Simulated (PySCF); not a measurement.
# What PBE0 and B3LYP cost for C5H5ClO2S2

C5H5ClO2S2 (SMILES Cc1ccc(S(=O)(=O)Cl)s1) has 15 atoms, and is taken here as neutral and with spin multiplicity 1. An NMR calculation at the B3LYP/pcSseg-1 level (216 basis functions) finished in 39 s in PySCF, on 1 thread of an Arm Neoverse V2.

Neighbour distances include: S–Cl 2.10 Å, S–O 1.45 Å, C–S 1.72 to 1.74 Å, C–C 1.37 to 1.49 Å. NMR calculations, computed with PySCF 2.14.0 (with in-house routines). Settings: pcSseg-1 (216 functions); density fitting. Each run used 1 thread of an Arm Neoverse V2.

| Method | Mean C shielding (ppm) | Mean H shielding (ppm) | HOMO–LUMO gap (eV) | Wall time | Notes |
| --- | --- | --- | --- | --- | --- |
| B3LYP | 57.4 | 27.01 | 4.95 | 39 s |  |
| PBE0 | 62.7 | 26.63 | 5.17 | 43 s | continuum solvent, chloroform; also field gradients |

No ratio is drawn from the two times, since the runs differ in settings.

Each time is the wall time of a single run on a shared host, where other jobs can slow it. Results belong to these settings; their convergence is not shown here.
